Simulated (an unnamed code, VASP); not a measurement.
# Timings for Pb4Sn4Te4Se4: PBE, HSE06 and more

The system is an interface cell of composition Pb4Sn4Te4Se4. A run at the HSE06 level (16 atoms, 4×4×1 k mesh) took 22 s in the unnamed code, on one NVIDIA H100 GPU and 2 threads of an AMD EPYC 7R13 (Zen 3).

Cell: 16 atoms, edges of 4.533, 4.533 and 25.094 Å, angles of 90°. Single points, run with the unnamed code. Settings: no spin polarisation. Hardware for each run: one NVIDIA H100 GPU and 2 threads of an AMD EPYC 7R13 (Zen 3).

| Method | Basis | k mesh | Gap (eV) | Largest force (eV/Å) | Wall time | Notes |
| --- | --- | --- | --- | --- | --- | --- |
| r²SCAN | PAW (an earlier set), 500 eV | 6×6×1 | 0.16 | 0.076 | 6.2 s | also forces |
| HSE06 | PAW (an earlier set), 420 eV | 4×4×1 | 0.26 | – | 22 s |  |

No cost ratio is given, since the runs differ in settings.

The cell is the same as above. Single points with forces and stress, computed with VASP 6.6.1. Settings: a 6×6×1 k mesh; no spin polarisation.

| Method | Basis | Gap (eV) | Largest force (eV/Å) | Hardware | Notes |
| --- | --- | --- | --- | --- | --- |
| PBE | PAW (Pb_d, Se, Sn_d, Te), 400 eV | 0.14 | 0.006 | 1 MPI rank, AMD EPYC (Zen 5) |  |
| r²SCAN | PAW (Pb_d, Se, Sn_d, Te), 440 eV | 0.16 | 0.073 | 1 MPI rank, Intel Xeon (Emerald Rapids) | also fields on a grid |

Each step of the r²SCAN (VASP) run was launched with `mpirun -np 1 vasp_std > vasp.out`.

Times are wall-clock times, each measured once on a host shared with other jobs, which makes it rough. Other jobs may have used the GPU too. The times of the unnamed code are those of a development build of December 2026. Gaps lie between the cell's highest filled and lowest empty level on the k mesh. The results hold for the settings shown, and need not be converged.
